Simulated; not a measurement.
Timings for SiSF2: PBE, CCSD(T) and more

SiSF2 has 4 atoms, and is taken here as neutral and with spin multiplicity 1. A run at the CCSD(T)/def2-TZVPP level (146 basis functions) needed 4.8 s, on 4 threads of an Arm Neoverse V2.

Neighbour distances: Si–S 1.92 Å, Si–F 1.57 Å. The geometry need not be a minimum. Single points, computed with an electronic-structure code. Hardware for each run: 4 threads of an Arm Neoverse V2.

Method     Basis                       Energy (hartree)  Correlation energy (hartree)  HOMO–LUMO gap (eV)  Wall time  Notes
BLYP-D4    def2-TZVPP (146 functions)  −887.62398        –                             –                   0.70 s
PBE-D4     def2-TZVPP (146 functions)  −887.12437        –                             –                   0.75 s
B97M-V     def2-TZVPP (146 functions)  −887.38145        –                             –                   2.7 s
r²SCAN-D4  def2-TZVPP (146 functions)  −887.49596        –                             –                   1.8 s
B3LYP-D4   def2-TZVPP (146 functions)  −887.66539        –                             –                   1.1 s
PBE0-D4    def2-TZVPP (146 functions)  −887.17754        –                             6.38                1.1 s
ωB97M-V    def2-TZVPP (146 functions)  −887.54755        –                             –                   2.9 s
B2PLYP     def2-TZVPP (146 functions)  −887.28279        –                             –                   1.8 s      12 frozen orbitals
MP2        def2-QZVPP (254 functions)  −886.47323        −0.84186                      –                   3.7 s      12 frozen orbitals
RPA@PBE    def2-TZVPP (146 functions)  −886.72620        −1.17987                      –                   1.5 s      12 frozen orbitals
CCSD(T)    def2-TZVPP (146 functions)  −886.41333        −0.81177                      –                   4.8 s      12 frozen orbitals

With matching settings and hardware, B2PLYP/def2-TZVPP took about 0.68 times as long as B97M-V/def2-TZVPP, RPA@PBE/def2-TZVPP about 0.56 times and CCSD(T)/def2-TZVPP about 1.8 times. A ratio under one can come from fewer iterations or a quieter host. No ratio to B97M-V/def2-TZVPP is drawn for MP2/def2-QZVPP, since the runs differ in settings.

The CCSD(T)/def2-TZVPP run was launched with:
    dft run in.yaml --threads 4 --pin off --events-out ev --progress --plain --max-ram 9574MiB

Times are wall-clock times, each measured once on a shared host, where other jobs can slow it. The times of the program are those of a development build of December 2026. Unless noted, its times include a search for a lower state from other starts. Results belong to these settings; their convergence is not shown here.
